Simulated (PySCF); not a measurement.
Timings for C3H4O2: ωB97X and BHandHLYP

C3H4O2 (SMILES CC(=[OH+])[C]=O) has 9 atoms, and is taken here with a charge of +1 and with spin multiplicity 2. A run at the BHandHLYP/def2-TZVP level (179 basis functions) took 16 s in PySCF, on 1 thread of an Intel Xeon Platinum 8488C (Sapphire Rapids). Every run below took under a minute.

Neighbour distances: C–O 1.14 to 1.30 Å, C–C 1.39 to 1.48 Å, O–H 0.97 Å, C–H 1.10 Å. Single points, run with PySCF 2.14.0 (with in-house routines). Settings: def2-TZVP (179 functions); unrestricted; density fitting. Each one ran with 1 thread of an Intel Xeon Platinum 8488C (Sapphire Rapids).

Method        Energy (hartree)  Wall time
BHandHLYP     −266.78194        16 s
ωB97X-D3(BJ)  −267.00431        18 s

Times are wall-clock times, each measured once on a shared host, where other jobs can slow it. The results hold for the settings shown, and need not be converged.
